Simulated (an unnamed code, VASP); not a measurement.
# Ba2SeO at 6 levels of theory: results, times and hardware

The system is a crystal of composition Ba2SeO. A run at the G₀W₀@PBE level (4 atoms, 4×4×2 k mesh) needed 31 min in VASP, with 1 MPI rank on an AMD EPYC (Zen 5).

Cell: 4 atoms, space group P4/mmm, edges of 4.401, 4.401 and 6.235 Å, angles of 90°, 30.19 Å³ per atom. Single points, computed with VASP 6.6.1. Settings: no spin polarisation.

| Method | Basis | k mesh | Gap (eV) | Pressure (GPa) | Wall time | Hardware | Notes |
| --- | --- | --- | --- | --- | --- | --- | --- |
| PBE | PAW (Ba_sv, O, Se), 520 eV | 4×4×2 | 1.40 | 1.4 | 53 s | 1 MPI rank, Intel Xeon Platinum 8259CL (Cascade Lake) | also forces and stress |
| r²SCAN | PAW (Ba_sv, O, Se), 520 eV | 4×4×2 | 1.75 | 1.0 | 3.0 min | 1 MPI rank, Intel Xeon Platinum 8259CL (Cascade Lake) | also forces, stress and fields on a grid |
| HSE06 | PAW (Ba_sv, O, Se), 520 eV | 4×4×2 | 2.46 | 0.6 | 41 min | 1 MPI rank, Intel Xeon Platinum 8259CL (Cascade Lake) | also forces and stress |
| HSE06 | PAW (Ba_sv, O, Se), 520 eV | 4×4×4 | 2.47 | 0.3 | 30 min | 4 MPI ranks, AMD EPYC 7R13 (Zen 3) | also forces and stress |
| G₀W₀@LDA | PAW (Ba_sv_GW, O_GW, Se_GW), 500 eV | 4×4×2 | 2.24 | – | 23 min | 1 MPI rank, Intel Xeon Platinum 8481C (Sapphire Rapids) | 176 bands; screening to 60 eV; PRECFOCK = Fast |
| G₀W₀@PBE | PAW (Ba_sv_GW, O_GW, Se_GW), 500 eV | 4×4×2 | 2.15 | – | 31 min | 1 MPI rank, AMD EPYC (Zen 5) | 376 bands; screening to 120 eV; PRECFOCK = Fast |
| G₀W₀@r²SCAN | PAW (Ba_sv_GW, O_GW, Se_GW), 500 eV | 4×4×2 | 2.33 | – | 28 min | 1 MPI rank, Intel Xeon 6975P-C (Granite Rapids) | 470 bands; screening to 140 eV; PRECFOCK = Fast |

With matching settings and hardware, HSE06 (4×4×2 mesh) took about 47 times as long as PBE. No ratio to PBE is drawn for the other higher levels, since the runs differ in hardware or settings. From PBE to HSE06 (4×4×2 mesh) the gap goes from 1.40 to 2.46 eV. The 2.24 eV of G₀W₀@LDA is a quasiparticle gap; its starting point has 1.44 eV. The times of r²SCAN, HSE06 (4×4×2 mesh) and HSE06 (4×4×4 mesh) include a first step with PBE, which took 46 s, 34 s and 21 s. Of the 28 min for G₀W₀@r²SCAN, the GW step itself took 19 min.

The cell is the same as above. Single points, run with the unnamed code. Settings: no spin polarisation.

| Method | Basis | k mesh | Gap (eV) | Pressure (GPa) | Hardware | Notes |
| --- | --- | --- | --- | --- | --- | --- |
| PBE | PAW, 420 eV | 6×6×4 | 1.48 | 0.4 | 2 threads, Arm Neoverse V1 | also forces, stress and bands on a path |
| r²SCAN | PAW, 500 eV | 6×6×4 | 1.81 | 0.0 | 2 threads, Arm Neoverse V1 | also forces, stress and bands on a path |
| HSE06 | PAW, 420 eV | 4×4×2 | 2.52 | 0.0 | 4 threads, Arm Neoverse V1 | also forces and stress |
| G₀W₀@PBE | PAW, 420 eV | 4×4×2 | 2.29 | – | 2 threads, Arm Neoverse V1 | 834 empty bands; screening to 210 eV; contour deformation |

No ratio to PBE is drawn for r²SCAN, HSE06 or G₀W₀@PBE, since the runs differ in hardware or settings. The 2.29 eV of G₀W₀@PBE is a quasiparticle gap; its starting point has 1.47 eV.

Starting cell: 4 atoms, space group P4/mmm, edges of 4.413, 4.413 and 6.253 Å, angles of 90°, 30.45 Å³ per atom. Relaxation of cell and atoms, computed with VASP 6.6.1. Settings: plane waves to 660 eV with PAW (Ba_sv, O, Se); a 6×6×4 k mesh; no spin polarisation. r²SCAN took 17 min with 1 MPI rank on an Intel Xeon. Result: relaxed volume 30.60 Å³/atom, gap 1.76 eV.

The time of r²SCAN includes a first relaxation with PBE, which took 4.3 min.

Each step of the G₀W₀@PBE (VASP) run was launched with `mpirun -np 1 vasp_std > vasp.out`.

Times are wall-clock times, each measured once on a host shared with other jobs, which makes it rough. The unnamed code was a development build of December 2026. Gaps are read on the k mesh, which can miss the band edges. Results belong to these settings; their convergence is not shown here.
